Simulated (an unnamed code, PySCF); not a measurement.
# Timings for C5H11Br: CCSD(T) and more

C5H11Br (SMILES CCC(C)(C)Br) has 17 atoms, and is taken here as neutral and with spin multiplicity 1. A run at the CCSD(T)/def2-SVP level (157 basis functions) took 50 s in the unnamed code, on 4 threads of an Arm Neoverse V1.

Neighbour distances: C–Br 2.00 Å, C–C 1.52 to 1.53 Å, C–H 1.10 to 1.11 Å. Single points, run with the unnamed code. Each one ran with 4 threads of an Arm Neoverse V1.

| Method | Basis | Energy (hartree) | Correlation energy (hartree) | HOMO–LUMO gap (eV) | Dipole (D) | Wall time | Notes |
| --- | --- | --- | --- | --- | --- | --- | --- |
| PBE0 | def2-SVPD (229 functions) | −2770.34663 | – | 7.52 | 2.39 | 7.8 s | also forces |
| MP2 | def2-TZVPP (357 functions) | −2769.41013 | −1.16808 | – | – | 11 s | 14 frozen orbitals |
| CCSD(T) | def2-SVP (157 functions) | −2768.77596 | −1.06038 | – | – | 50 s | 14 frozen orbitals |

No ratio to PBE0/def2-SVPD is drawn for MP2/def2-TZVPP or CCSD(T)/def2-SVP, since the runs differ in settings.

Another geometry was used too. Neighbour distances: C–Br 2.00 Å, C–C 1.52 to 1.53 Å, C–H 1.09 Å. TDDFT calculations with polarisability, run with PySCF 2.14.0 (with in-house routines). Settings: def2-SVPD (229 functions); density fitting. Each one ran with 1 thread of an Arm Neoverse V2.

| Method | Lowest singlet excitation (eV) | HOMO–LUMO gap (eV) | Notes |
| --- | --- | --- | --- |
| OPBE | 5.62 | 5.35 | 3 singlets |
| PBE0 | 5.92 | 7.50 | 6 singlets and 2 triplets; also fields on a grid |

Neighbour distances: C–Br 2.00 Å, C–C 1.52 to 1.53 Å, C–H 1.09 Å. Single point, run with the unnamed code. Settings: def2-SVP (157 functions); no search from other starts. r²SCAN-D4 took 2.2 s on 4 threads of an Arm Neoverse V1. Result: energy −2770.73816 hartree.

The CCSD(T)/def2-SVP run was launched with `dft run input.yaml --threads 4 --pin off --max-ram 7830MiB --events-out events.jsonl --progress --plain --runs-dir runs`.

Each time is the wall time of a single run on a host shared with other jobs, which makes it rough. The times of the unnamed code are those of a development build of December 2026. Unless noted, its times include a search for a lower state from other starts. Results belong to these settings; their convergence is not shown here.
